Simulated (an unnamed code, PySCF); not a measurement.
# How long does CCSD(T) take for C5H6FNO?

C5H6FNO (SMILES N#CC1COC(F)C1) has 14 atoms, and is taken here as neutral and with spin multiplicity 1. A run at the CCSD(T)/def2-SVP level (142 basis functions) finished in 76 s in the unnamed code, on 2 threads of an Arm Neoverse V2.

Neighbour distances include: C–F 1.39 Å, C–O 1.37 to 1.42 Å, C–N 1.14 Å, C–C 1.44 to 1.55 Å. NMR calculations, computed with PySCF 2.14.0 (with in-house routines). Settings: density fitting. Each one ran with 1 thread of an Intel Xeon Platinum 8488C (Sapphire Rapids).
- OLYP (IGLO-II, 212 functions): mean C shielding 109.3 ppm, mean H shielding 28.26 ppm, HOMO–LUMO gap 6.64 eV
- CAM-B3LYP (6-311+G(2d,p), 252 functions; also fields on a grid): mean C shielding 109.4 ppm, mean H shielding 28.17 ppm, HOMO–LUMO gap 10.85 eV
- PBE0 (pcSseg-1, 166 functions; also field gradients): mean C shielding 109.2 ppm, mean H shielding 27.87 ppm, HOMO–LUMO gap 9.32 eV

No ratio to OLYP/IGLO-II is drawn for CAM-B3LYP/6-311+G(2d,p) or PBE0/pcSseg-1, since the runs differ in settings.

Another geometry was used too. Neighbour distances include: C–F 1.39 Å, C–O 1.39 to 1.43 Å, C–N 1.17 Å, C–C 1.46 to 1.55 Å. Single points, computed with the unnamed code. Each one ran with 2 threads of an Arm Neoverse V2.
- MP2 (def2-TZVPP, 332 functions; 8 frozen orbitals): 19 s; energy −423.21505 hartree, correlation energy −1.48074 hartree
- CCSD(T) (def2-SVP, 142 functions; 8 frozen orbitals): 76 s; energy −422.51563 hartree, correlation energy −1.27567 hartree

No cost ratio is given, since the runs differ in settings.

Neighbour distances include: C–F 1.39 Å, C–O 1.37 to 1.42 Å, C–N 1.14 Å, C–C 1.44 to 1.55 Å. Single point, computed with the unnamed code. Settings: def2-SVP (142 functions); no search from other starts. r²SCAN-D4 took 3.9 s on 2 threads of an Arm Neoverse V2. Result: energy −423.39224 hartree, HOMO–LUMO gap 7.38 eV.

The CCSD(T)/def2-SVP run was launched with `dft run input.yaml --threads 2 --pin off --max-ram 5220MiB --events-out events.jsonl --progress --plain --runs-dir runs`.

Times are wall-clock times, each measured once on a shared host, where other jobs can slow it. The unnamed code was a development build of December 2026, and later builds may differ in speed. Unless noted, its times include a search for a lower state from other starts. The results hold for the settings shown, and need not be converged.
